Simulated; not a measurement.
How long does CCSD(T) take for C2H6F2Sn?

C2H6F2Sn (SMILES FC[CH2][SnH2][F]) has 11 atoms, and is taken here as neutral and with spin multiplicity 1. A run at the CCSD(T)/def2-SVP level (112 basis functions) needed 10 s, on 2 threads of an Intel Xeon 6975P-C (Granite Rapids).

Neighbour distances include: Sn–F 1.96 Å, Sn–C 2.17 Å, C–F 1.39 Å, C–C 1.52 Å. Single points, computed with an electronic-structure code. Settings: core potential. Each run used 2 threads of an Intel Xeon 6975P-C (Granite Rapids).

Method   Basis                       Energy (hartree)  Correlation energy (hartree)  Wall time  Notes
MP2      def2-TZVPP (258 functions)  −492.76372        −1.17826                      4.8 s      8 frozen orbitals
CCSD(T)  def2-SVP (112 functions)    −492.06532        −0.83360                      10 s       8 frozen orbitals

No ratio is drawn from the two times, since the runs differ in settings.

Another geometry was used too. Neighbour distances include: Sn–F 1.96 Å, Sn–C 2.19 Å, C–F 1.37 Å, C–C 1.51 Å. Single point, computed with an electronic-structure code. Settings: def2-SVP (112 functions); no search from other starts; core potential. r²SCAN-D4 took 1.0 s on 2 threads of an Intel Xeon 6975P-C (Granite Rapids). Result: energy −493.52879 hartree, HOMO–LUMO gap 6.39 eV.

The CCSD(T)/def2-SVP run was launched with:
    dft run input.yaml --threads 2 --pin off --max-ram 4350MiB --events-out events.jsonl --progress --plain --runs-dir runs

Times are wall-clock times, each measured once on a host shared with other jobs, which makes it rough. The program was a development build of December 2026, and later builds may differ in speed. Unless noted, its times include a search for a lower state from other starts. Results belong to these settings; their convergence is not shown here.
